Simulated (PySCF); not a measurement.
# What CAM-B3LYP and PBE0 cost for C6H9NSi

C6H9NSi (SMILES N#C[SiH]1CC1C1CC1) has 17 atoms, and is taken here as neutral and with spin multiplicity 1. An NMR calculation at the PBE0/pcSseg-1 level (188 basis functions) took 63 s in PySCF, on 1 thread of an Arm Neoverse N1. Every run below took under five minutes.

Neighbour distances include: Si–C 1.84 to 1.87 Å, C–N 1.16 Å, C–C 1.50 to 1.54 Å, Si–H 1.48 Å. NMR calculations, computed with PySCF 2.14.0 (with in-house routines). Settings: pcSseg-1 (188 functions); density fitting. Hardware for each run: 1 thread of an Arm Neoverse N1.

| Method | Mean C shielding (ppm) | Mean H shielding (ppm) | HOMO–LUMO gap (eV) | Wall time | Notes |
| --- | --- | --- | --- | --- | --- |
| CAM-B3LYP | 153.0 | 30.56 | 8.59 | 62 s |  |
| PBE0 | 154.4 | 30.44 | 6.24 | 63 s | also field gradients and fields on a grid |

No ratio is drawn from the two times, since the runs differ in settings.

Times are wall-clock times, each measured once on a shared host, where other jobs can slow it. The results hold for the settings shown, and need not be converged.
